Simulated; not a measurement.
# The cost of calculations on Sr3BN3

The system is a crystal of composition Sr3BN3. A relaxation of cell and atoms at the r²SCAN+rVV10 level (7 atoms, 4×4×4 k mesh) took 23 s, on 4 threads of an Arm Neoverse V1. Every run below took under a minute.

Starting cell: 7 atoms, space group Pm-3m, edges of 5.319 Å, angles of 90°, 21.49 Å³ per atom. Relaxation of cell and atoms, run with an electronic-structure code. Settings: plane waves to 500 eV with PAW; a 4×4×4 k mesh; no spin polarisation. r²SCAN+rVV10 took 23 s on 4 threads of an Arm Neoverse V1. Result: relaxed volume 22.29 Å³/atom, no gap.

Starting cell: 7 atoms, space group Pm-3m, edges of 5.489 Å, angles of 90°, 23.63 Å³ per atom. Relaxation of cell and atoms, run with an electronic-structure code. Settings: plane waves to 420 eV with PAW; a 4×4×4 k mesh; no spin polarisation. PBEsol took 7.5 s on 4 threads of an Arm Neoverse V1. Result: relaxed volume 21.49 Å³/atom, no gap.

The r²SCAN+rVV10 run was launched with `dft run input.yaml --threads 4 --pin off --max-ram 4608MiB --backend cpu --events-out ev --progress --plain --runs-dir out`.

Each time is the wall time of a single run on a host shared with other jobs, which makes it rough. The times of the program are those of a development build of December 2026. The results hold for the settings shown, and need not be converged.
